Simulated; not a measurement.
# C3H9NOSn at 11 levels of theory: results, times and hardware

C3H9NOSn (SMILES CC(C)[O][Sn][NH2]) has 15 atoms, and is taken here as neutral and with spin multiplicity 1. A run at the CCSD(T)/def2-SVP level (141 basis functions) finished in 39 s, on 4 threads of an Arm Neoverse V2. Every run below took under a minute.

Neighbour distances include: Sn–O 1.99 Å, Sn–N 2.00 Å, C–O 1.41 Å, C–C 1.52 Å. Single points, run with an electronic-structure code. Settings: core potential. Hardware for each run: 4 threads of an Arm Neoverse V2.

| Method | Basis | Energy (hartree) | Correlation energy (hartree) | HOMO–LUMO gap (eV) | Dipole (D) | Wall time | Notes |
| --- | --- | --- | --- | --- | --- | --- | --- |
| BLYP-D4 | def2-TZVPP (331 functions) | −464.04401 | – | 3.38 | – | 3.7 s |  |
| revPBE-D4 | def2-TZVPP (331 functions) | −464.16780 | – | 3.46 | – | 3.7 s |  |
| B97M-V | def2-TZVPP (331 functions) | −464.13432 | – | 3.80 | – | 18 s |  |
| r²SCAN-D4 | def2-TZVPP (331 functions) | −464.10596 | – | 3.80 | 1.02 | 9.0 s | also forces |
| BHLYP-D4 | def2-TZVPP (331 functions) | −463.95864 | – | 7.11 | – | 7.0 s |  |
| HSE06-D4 | def2-TZVPP (331 functions) | −463.86964 | – | 4.61 | – | 7.0 s |  |
| PBE0-D4 | def2-TZVPP (331 functions) | −463.88562 | – | 5.37 | – | 6.5 s |  |
| B2PLYP | def2-TZVPP (331 functions) | −463.75184 | – | – | – | 13 s | 9 frozen orbitals |
| MP2 | def2-TZVPP (331 functions) | −462.94385 | −1.29530 | – | – | 10 s | 9 frozen orbitals |
| RPA@PBE | def2-TZVPP (331 functions) | −463.59385 | −2.02249 | – | – | 17 s | 9 frozen orbitals |
| CCSD(T) | def2-SVP (141 functions) | −462.32196 | −0.97773 | – | – | 39 s | 9 frozen orbitals |

At the same numerical settings on the same kind of machine, B2PLYP/def2-TZVPP took about 3.5 times as long as BLYP-D4/def2-TZVPP, MP2/def2-TZVPP about 2.7 times and RPA@PBE/def2-TZVPP about 4.5 times. No ratio to BLYP-D4/def2-TZVPP is drawn for r²SCAN-D4/def2-TZVPP or CCSD(T)/def2-SVP, since the runs differ in settings.

The CCSD(T)/def2-SVP run was launched with `dft run in.yaml --threads 4 --pin off --events-out ev --progress --plain --max-ram 11315MiB`.

Each time is the wall time of a single run on a shared host, where other jobs can slow it. The program was a development build of December 2026, and later builds may differ in speed. Unless noted, its times include a search for a lower state from other starts. The results hold for the settings shown, and need not be converged.
